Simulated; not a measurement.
# The cost of calculations on C3H3FNa

C3H3FNa has 8 atoms, and is taken here with a charge of +1 and with spin multiplicity 1. A run at the r²SCAN-D4/def2-SVP level (86 basis functions) needed 2.6 s, on 1 thread of an Arm Neoverse V1. Every run below took under ten seconds.

Neighbour distances: Na–F 1.97 Å, C–F 1.34 Å, C–C 1.19 to 1.44 Å, C–H 1.09 Å. Single points, computed with an electronic-structure code. Each one ran with 1 thread of an Arm Neoverse V1.
- r²SCAN-D4 (def2-SVP, 86 functions; no search from other starts): 2.6 s; energy −377.59857 hartree
- HF (STO-3G, 32 functions): 0.16 s; energy −371.71657 hartree

No cost ratio is given, since the runs differ in settings.

The r²SCAN-D4/def2-SVP run was launched with `dft run input.yaml --threads 1 --pin off --max-ram 2610MiB --events-out events.jsonl --progress --plain --runs-dir runs`.

Times are wall-clock times, each measured once on a shared host, where other jobs can slow it. The program was a development build of December 2026, and later builds may differ in speed. Unless noted, its times include a search for a lower state from other starts. The results hold for the settings shown, and need not be converged.
